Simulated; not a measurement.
# CdGa47O72 at 2 levels of theory: results, times and hardware

The system is a supercell of composition CdGa47O72 with a charge of −1 per cell. A relaxation of the atoms at the HSE06 level (120 atoms, 1×1×1 shifted k mesh) needed 82 s, on one NVIDIA GB200 GPU and 8 threads of an Arm Neoverse V2. Every run below took under five minutes.

Starting cell: 120 atoms, edges of 12.277, 9.142 and 11.621 Å, angles of 90°, 103.7° and 90°, 10.56 Å³ per atom. Relaxation of the atoms, computed with an electronic-structure code. Further output: populations and analysis of states. Settings: plane waves to 420 eV with PAW; a 1×1×1 shifted k mesh; no spin polarisation; symmetry off. HSE06 took 82 s on one NVIDIA GB200 GPU and 8 threads of an Arm Neoverse V2. Result: gap 4.62 eV.

Starting cell: 120 atoms, edges of 12.277, 9.142 and 11.621 Å, angles of 90°, 103.7° and 90°, 10.56 Å³ per atom. Its atoms' positions may differ from those above. Relaxation of the atoms, run with an electronic-structure code. Further output: populations. Settings: plane waves to 420 eV with PAW; a 1×1×1 shifted k mesh; no spin polarisation; symmetry off. PBEsol took 7.0 s on one NVIDIA GB200 GPU and 8 threads of an Arm Neoverse V2. Result: gap 2.78 eV.

The HSE06 run was launched with `dft run in.yaml --threads 8 --pin off --max-ram 118750MiB --runs-dir r --events-out ev --progress --plain --backend cuda --devices 0, --max-vram 170GiB`.

Times are wall-clock times, each measured once on a host shared with other jobs, which makes it rough. Other jobs may have used the GPU too. The times of the program are those of a development build of December 2026. Gaps lie between the cell's highest filled and lowest empty level on the k mesh. Results belong to these settings; their convergence is not shown here.
